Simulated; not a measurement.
# The cost of calculations on InSiNH6

InSiNH6 has 9 atoms, and is taken here with a charge of −1 and with spin multiplicity 2. A run at the MP2/def2-SVP level (88 basis functions) took 1.8 s, on 1 thread of an Intel Xeon Platinum 8488C (Sapphire Rapids). Every run below took under a minute.

Neighbour distances include: In–Si 2.62 Å, Si–N 1.78 Å, In–H 1.78 Å, Si–H 1.52 to 1.53 Å. Single points, run with an electronic-structure code. Settings: def2-SVP (88 functions); unrestricted; core potential. Each one ran with 1 thread of an Intel Xeon Platinum 8488C (Sapphire Rapids).

| Method | Energy (hartree) | Correlation energy (hartree) | Wall time | Notes |
| --- | --- | --- | --- | --- |
| PBE | −537.62777 | – | 2.4 s |  |
| r²SCAN | −537.87032 | – | 5.1 s |  |
| HF | −535.94367 | – | 1.8 s |  |
| B3LYP | −537.95041 | – | 4.2 s |  |
| ωB97M-V | −537.73969 | – | 14 s |  |
| MP2 | −536.31765 | −0.37398 | 1.8 s | 10 frozen orbitals |

No ratio to PBE is drawn for the higher levels, because of searches for a lower state.

The MP2 run was launched with `dft run in.yaml --threads 1 --pin off --max-ram 3480MiB --events-out events.jsonl --progress --plain --runs-dir runs`.

Times are wall-clock times, each measured once on a shared host, where other jobs can slow it. The program was a development build of December 2026, and later builds may differ in speed. Unless noted, its times include a search for a lower state from other starts. The results hold for the settings shown, and need not be converged.
